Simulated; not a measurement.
# How long does PBE0 take for CHNO?

CHNO has 4 atoms, and is taken here as neutral and with spin multiplicity 1. A geometry optimisation at the PBE0-D4/def2-SVP level (47 basis functions) needed 12 s, on 1 thread of an Arm Neoverse V1.

Neighbour distances at the start: C–O 1.15 Å, C–N 1.19 Å, C–H 1.09 Å. Geometry optimisation, run with an electronic-structure code. Settings: def2-SVP (47 functions). PBE0-D4 took 12 s on 1 thread of an Arm Neoverse V1. Result: energy −168.37162 hartree, dipole 2.28 D.

Neighbour distances at the start: C–O 1.31 Å, C–N 1.14 Å, C–H 1.09 Å. Geometry optimisation, computed with an electronic-structure code. Settings: def2-TZVP (99 functions). PBE-D4 took 6.1 s on 2 threads of an Intel Xeon Platinum 8488C (Sapphire Rapids). Result: energy −168.52899 hartree, dipole 3.99 D.

The PBE0-D4/def2-SVP run was launched with `dft run input.yaml --threads 1 --pin off --max-ram 2048MiB --backend cpu --events-out ev --progress --plain --runs-dir out`.

Times are wall-clock times, each measured once on a host shared with other jobs, which makes it rough. The times of the program are those of a development build of December 2026. Unless noted, its times include a search for a lower state from other starts. Results belong to these settings; their convergence is not shown here.
